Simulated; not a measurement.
# CH11GeNSi2 at 3 levels of theory: results, times and hardware

CH11GeNSi2 (SMILES C[SiH2]N[SiH2][GeH3]) has 16 atoms, and is taken here as neutral and with spin multiplicity 1. A run at the CCSD(T)/def2-SVP level (151 basis functions) needed 46 s, on 2 threads of an Arm Neoverse V2. Every run below took under a minute.

Neighbour distances include: Ge–Si 2.40 Å, Si–N 1.75 Å, Si–C 1.88 Å, Ge–H 1.55 Å. Single points, run with an electronic-structure code. Each run used 2 threads of an Arm Neoverse V2.
- MP2 (def2-TZVPP, 348 functions; 21 frozen orbitals): 14 s; energy −2752.98487 hartree, correlation energy −0.90749 hartree
- CCSD(T) (def2-SVP, 151 functions; 21 frozen orbitals): 46 s; energy −2752.33690 hartree, correlation energy −0.84504 hartree

No cost ratio is given, since the runs differ in settings.

Another geometry was used too. Neighbour distances include: Ge–Si 2.33 Å, Si–N 1.73 to 1.74 Å, Si–C 1.89 Å, Ge–H 1.50 to 1.51 Å. Single point, run with an electronic-structure code. Settings: def2-SVP (151 functions); no search from other starts. r²SCAN-D4 took 3.6 s on 2 threads of an Arm Neoverse V2. Result: energy −2754.87265 hartree, HOMO–LUMO gap 5.61 eV.

The CCSD(T)/def2-SVP run was launched with `dft run input.yaml --threads 2 --pin off --max-ram 5220MiB --events-out events.jsonl --progress --plain --runs-dir runs`.

Times are wall-clock times, each measured once on a host shared with other jobs, which makes it rough. The times of the program are those of a development build of December 2026. Unless noted, its times include a search for a lower state from other starts. Results belong to these settings; their convergence is not shown here.
